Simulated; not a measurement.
The cost of calculations on CHClSi

CHClSi (SMILES [Si]=CCl) has 4 atoms, and is taken here as neutral and with spin multiplicity 3, which need not be its ground state. A run at the CCSD(T)/def2-TZVPP level (129 basis functions) needed 50 s, on 1 thread of an Arm Neoverse V1.

Neighbour distances: C–Cl 1.74 Å, Si–C 1.87 Å, C–H 1.09 Å. Single points, computed with an electronic-structure code. Settings: unrestricted. Hardware for each run: 1 thread of an Arm Neoverse V1.

Method     Basis                    Energy (hartree)  Wall time  Notes
r²SCAN-D4  def2-SVP (55 functions)  −787.91566        2.8 s      no search from other starts
HF         STO-3G (24 functions)    −778.03609        0.28 s

No cost ratio is given, since the runs differ in settings.

Another geometry was used too. Neighbour distances: C–Cl 1.76 Å, Si–C 1.88 Å, C–H 1.11 Å. Single point, computed with an electronic-structure code. Settings: def2-TZVPP (129 functions); unrestricted. CCSD(T) (11 frozen orbitals) took 50 s on 1 thread of an Arm Neoverse V1. Result: energy −787.27572 hartree, correlation energy −0.46627 hartree.

Another geometry was used too. Neighbour distances: C–Cl 1.82 Å, Si–C 1.75 Å, C–H 1.10 Å. Single point, computed with an electronic-structure code. Settings: def2-TZVPD (135 functions); unrestricted. PBE0 took 7.5 s on 1 thread of an Arm Neoverse V1. Result: energy −787.96983 hartree.

The CCSD(T)/def2-TZVPP run was launched with:
    dft run input.yaml --threads 1 --pin off --max-ram 2610MiB --events-out events.jsonl --progress --plain --runs-dir runs

Times are wall-clock times, each measured once on a host shared with other jobs, which makes it rough. The program was a development build of December 2026, and later builds may differ in speed. Unless noted, its times include a search for a lower state from other starts. The results hold for the settings shown, and need not be converged.
